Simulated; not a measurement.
How long does CCSD(T) take for SbH3Te?

SbH3Te (SMILES [SbH2][TeH]) has 5 atoms, and is taken here as neutral and with spin multiplicity 1. A run at the CCSD(T)/def2-TZVPP level (142 basis functions) finished in 30 s, on 2 threads of an Arm Neoverse V2. Every run below took under a minute.

Neighbour distances: Sb–Te 2.76 Å, Te–H 1.66 Å, Sb–H 1.71 Å. Single points, run with an electronic-structure code. Settings: core potential. Each run used 2 threads of an Arm Neoverse V2.

Method     Basis                       Energy (hartree)  Correlation energy (hartree)  HOMO–LUMO gap (eV)  Dipole (D)  Wall time  Notes
BLYP-D4    def2-TZVPP (142 functions)  −509.99020        –                             3.02                –           1.2 s
revPBE-D4  def2-TZVPP (142 functions)  −510.19150        –                             3.13                –           1.2 s
B97M-V     def2-TZVPP (142 functions)  −510.07556        –                             3.60                –           6.0 s
r²SCAN-D4  def2-TZVPP (142 functions)  −510.28567        –                             3.51                0.90        2.9 s      also forces
BHLYP-D4   def2-TZVPP (142 functions)  −509.96787        –                             6.46                –           2.0 s
HSE06-D4   def2-TZVPP (142 functions)  −510.10219        –                             4.08                –           1.9 s
PBE0-D4    def2-TZVPP (142 functions)  −510.10620        –                             4.83                –           1.6 s
B2PLYP     def2-TZVPP (142 functions)  −509.69633        –                             –                   –           3.1 s      8 frozen orbitals
MP2        def2-QZVPP (254 functions)  −509.24407        −1.22339                      –                   –           6.0 s      8 frozen orbitals
RPA@PBE    def2-TZVPP (142 functions)  −509.10657        −1.12301                      –                   –           3.1 s      8 frozen orbitals
CCSD(T)    def2-TZVPP (142 functions)  −508.84543        −0.82884                      –                   –           30 s       8 frozen orbitals

On like hardware and at like settings, B2PLYP/def2-TZVPP took about 2.5 times as long as BLYP-D4/def2-TZVPP, RPA@PBE/def2-TZVPP about 2.5 times and CCSD(T)/def2-TZVPP about 24 times. No ratio to BLYP-D4/def2-TZVPP is drawn for r²SCAN-D4/def2-TZVPP or MP2/def2-QZVPP, since the runs differ in settings.

The CCSD(T)/def2-TZVPP run was launched with:
    dft run in.yaml --threads 2 --pin off --events-out ev --progress --plain --max-ram 4352MiB

Each time is the wall time of a single run on a shared host, where other jobs can slow it. The times of the program are those of a development build of December 2026. Unless noted, its times include a search for a lower state from other starts. The results hold for the settings shown, and need not be converged.
